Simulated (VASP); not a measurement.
# Mn3CuN at 3 levels of theory: results, times and hardware

The system is a crystal of composition Mn3CuN. A run at the r²SCAN level (5 atoms, 6×6×6 k mesh) took 5.4 min in VASP, with 1 MPI rank on an AMD EPYC (Zen 5). Every run below took under ten minutes.

Cell: 5 atoms, space group Pm-3m, edges of 3.829 Å, angles of 90°, 11.23 Å³ per atom. Single points with populations, computed with VASP 6.6.1. Settings: spin-polarised.

| Method | Basis | k mesh | Gap (eV) | Pressure (GPa) | Net moment (μB) | Wall time | Hardware | Notes |
| --- | --- | --- | --- | --- | --- | --- | --- | --- |
| PBE | PAW (Cu, Mn_pv, N), 600 eV | 7×7×7 | none | −0.6 | 7.41 | 75 s | 1 MPI rank, Intel Xeon Platinum 8375C (Ice Lake) |  |
| PBEsol+U | PAW (Cu, Mn_pv, N), 600 eV | 7×7×7 | none | 11.5 | 10.27 | 51 s | 1 MPI rank, Intel Xeon | U = 2 eV on Mn |
| r²SCAN | PAW (Cu, Mn_pv, N), 660 eV | 6×6×6 | none | 13.8 | 10.22 | 5.4 min | 1 MPI rank, AMD EPYC (Zen 5) |  |

No ratio to PBE is drawn for r²SCAN, since the runs differ in hardware and settings. The time of r²SCAN includes a first step with PBE, which took 78 s.

Each step of the r²SCAN run was launched with `mpirun -np 1 vasp_std > vasp.out`.

Each time is the wall time of a single run on a host shared with other jobs, which makes it rough. Results belong to these settings; their convergence is not shown here.
